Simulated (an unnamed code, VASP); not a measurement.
# Timings for Ta2C: PBE, HSE06 and more

The system is a crystal of composition Ta2C. A relaxation of cell and atoms at the HSE06 level (3 atoms, 6×6×4 k mesh) finished in 91 s in the unnamed code, on one NVIDIA H100 GPU and 2 threads of an AMD EPYC 7R13 (Zen 3).

Starting cell: 3 atoms, space group P-3m1, edges of 3.106, 3.106 and 4.946 Å, angles of 90°, 90° and 120°, 13.77 Å³ per atom. Relaxations of cell and atoms, run with the unnamed code. Settings: a 6×6×4 k mesh; no spin polarisation.

| Method | Basis | Relaxed volume (Å³/atom) | Gap (eV) | Wall time | Hardware |
| --- | --- | --- | --- | --- | --- |
| PBE | PAW, 420 eV | 13.92 | none | 7.2 s | 1 thread, Arm Neoverse V1 |
| r²SCAN | PAW, 500 eV | 13.78 | none | 18 s | 1 thread, Arm Neoverse V1 |
| HSE06 | PAW, 420 eV | 13.71 | none | 91 s | 1 × NVIDIA H100 + 2 threads, AMD EPYC 7R13 (Zen 3) |
| PBE0 | PAW, 420 eV | 13.71 | none | 72 s | 1 × NVIDIA H100 + 2 threads, AMD EPYC 7R13 (Zen 3) |

No ratio to PBE is drawn for r²SCAN, HSE06 or PBE0, since the runs differ in hardware or settings. The cell relaxes to 13.71 Å³ per atom with HSE06, against 13.92 with PBE.

The cell is the same as at the start above. Single points with forces and stress, computed with VASP 6.6.1. Settings: plane waves to 520 eV with PAW (C, Ta_pv); no spin polarisation.

| Method | k mesh | Gap (eV) | Pressure (GPa) | Largest force (eV/Å) | Notes |
| --- | --- | --- | --- | --- | --- |
| LDA | 6×6×4 | none | −7.2 | 0.191 |  |
| r²SCAN | 6×6×4 | none | 1.8 | 0.499 |  |
| HF | 5×5×3 | none | 5.0 | 0.700 | also fields on a grid |
| PBE0 | 5×5×3 | none | −2.1 | 0.314 |  |

r²SCAN, HF and PBE0 include a first step with PBE.

Each step of the PBE0 (VASP) run was launched with `mpirun -np 1 vasp_std > vasp.out`.

Times are wall-clock times, each measured once on a shared host, where other jobs can slow it. Other jobs may have used the GPU too. The unnamed code was a development build of December 2026, and later builds may differ in speed. The 5×5×3 mesh is coarse. The results hold for the settings shown, and need not be converged.
